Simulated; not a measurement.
# CH6InNO: results and run times by method

CH6InNO has 10 atoms, and is taken here as neutral and with spin multiplicity 1. A run at the r²SCAN-D4/def2-SVP level (98 basis functions) finished in 1.6 s, on 2 threads of an Arm Neoverse V2. Every run below took under ten seconds.

Neighbour distances include: In–O 2.59 Å, In–N 2.58 Å, C–N 1.25 Å, O–H 0.96 to 0.98 Å. No bond of normal length joins CH5InNO and H, which come within 1.75 Å. Single points, run with an electronic-structure code. Each run used 2 threads of an Arm Neoverse V2.

| Method | Basis | Energy (hartree) | Wall time | Notes |
| --- | --- | --- | --- | --- |
| r²SCAN-D4 | def2-SVP (98 functions) | −361.61405 | 1.6 s | no search from other starts; core potential |
| HF | STO-3G (48 functions) | −5851.13186 | 0.34 s |  |

No cost ratio is given, since the runs differ in settings.

The r²SCAN-D4/def2-SVP run was launched with `dft run input.yaml --threads 2 --pin off --max-ram 4350MiB --events-out events.jsonl --progress --plain --runs-dir runs`.

Each time is the wall time of a single run on a host shared with other jobs, which makes it rough. The times of the program are those of a development build of December 2026. Unless noted, its times include a search for a lower state from other starts. The results hold for the settings shown, and need not be converged.
